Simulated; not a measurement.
How long does B3LYP take for Ge3H6O9?

Ge3H6O9 has 18 atoms, and is taken here with a charge of −1 and with spin multiplicity 2. A run at the B3LYP-D4/def2-SVP level (252 basis functions) needed 52 s, on 4 threads of an Intel Xeon at 2.5 GHz, building on an earlier run.

Neighbour distances: Ge–O 1.66 to 2.19 Å, O–O 1.46 to 1.49 Å, O–H 0.98 to 1.09 Å. Single points, computed with an electronic-structure code. Settings: def2-SVP (252 functions); unrestricted; no search from other starts. Each one ran with 4 threads of an Intel Xeon at 2.5 GHz.

Method    Energy (hartree)  Wall time  Notes
PBE-D4    −6908.72842       25 s       started from an earlier run
B3LYP-D4  −6910.46092       52 s       started from an earlier run
PBE0-D4   −6908.81061       72 s

No ratio to PBE-D4 is drawn for B3LYP-D4 or PBE0-D4, because of different settings or a start from an earlier run. The highest filled level lies above zero in at least one run, where the extra charge is then held only by the finite basis.

The B3LYP-D4 run was launched with:
    dft run in.yaml --threads 4 --pin off --events-out ev --progress --plain --max-ram 6963MiB

Each time is the wall time of a single run on a shared host, where other jobs can slow it. The program was a development build of December 2026, and later builds may differ in speed. Results belong to these settings; their convergence is not shown here.
